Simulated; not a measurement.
# CH5BN2O at 11 levels of theory: results, times and hardware

CH5BN2O (SMILES NBN=CO) has 10 atoms, and is taken here as neutral and with spin multiplicity 1. A run at the CCSD(T)/def2-TZVPP level (225 basis functions) needed 2.7 min, on 2 threads of an Arm Neoverse V1. Every run below took under five minutes.

Neighbour distances include: C–O 1.33 Å, C–N 1.26 Å, B–N 1.39 to 1.45 Å, O–H 0.97 Å. Single points, run with an electronic-structure code. Each one ran with 2 threads of an Arm Neoverse V1.

| Method | Basis | Energy (hartree) | Correlation energy (hartree) | HOMO–LUMO gap (eV) | Dipole (D) | Wall time | Notes |
| --- | --- | --- | --- | --- | --- | --- | --- |
| LDA | def2-TZVPP (225 functions) | −248.78654 | – | 4.52 | – | 1.6 s |  |
| BLYP-D4 | def2-TZVPP (225 functions) | −250.80636 | – | 4.69 | – | 2.8 s |  |
| B97M-V | def2-TZVPP (225 functions) | −250.83294 | – | 5.43 | – | 12 s |  |
| r²SCAN-D4 | def2-TZVPP (225 functions) | −250.72684 | – | 5.18 | 1.09 | 6.5 s | also forces |
| CAM-B3LYP-D4 | def2-TZVPP (225 functions) | −250.76111 | – | 9.75 | – | 4.1 s |  |
| HSE06-D4 | def2-TZVPP (225 functions) | −250.56463 | – | 6.35 | – | 3.9 s |  |
| PBE0-D4 | def2-TZVPP (225 functions) | −250.57774 | – | 7.14 | – | 3.6 s |  |
| B2PLYP | def2-TZVPP (225 functions) | −250.67156 | – | – | – | 7.0 s | 5 frozen orbitals |
| MP2 | def2-QZVPP (435 functions) | −250.38227 | −0.97033 | – | – | 28 s | 5 frozen orbitals |
| RPA@PBE | def2-TZVPP (225 functions) | −250.78003 | −1.43598 | – | – | 7.0 s | 5 frozen orbitals |
| CCSD(T) | def2-TZVPP (225 functions) | −250.36790 | −0.96770 | – | – | 2.7 min | 5 frozen orbitals |

At the same numerical settings on the same kind of machine, B2PLYP/def2-TZVPP took about 4.5 times as long as LDA/def2-TZVPP, RPA@PBE/def2-TZVPP about 4.5 times and CCSD(T)/def2-TZVPP about 100 times. No ratio to LDA/def2-TZVPP is drawn for r²SCAN-D4/def2-TZVPP or MP2/def2-QZVPP, since the runs differ in settings.

The CCSD(T)/def2-TZVPP run was launched with `dft run in.yaml --threads 2 --pin off --events-out ev --progress --plain --max-ram 4352MiB`.

Each time is the wall time of a single run on a host shared with other jobs, which makes it rough. The program was a development build of December 2026, and later builds may differ in speed. Unless noted, its times include a search for a lower state from other starts. The results hold for the settings shown, and need not be converged.
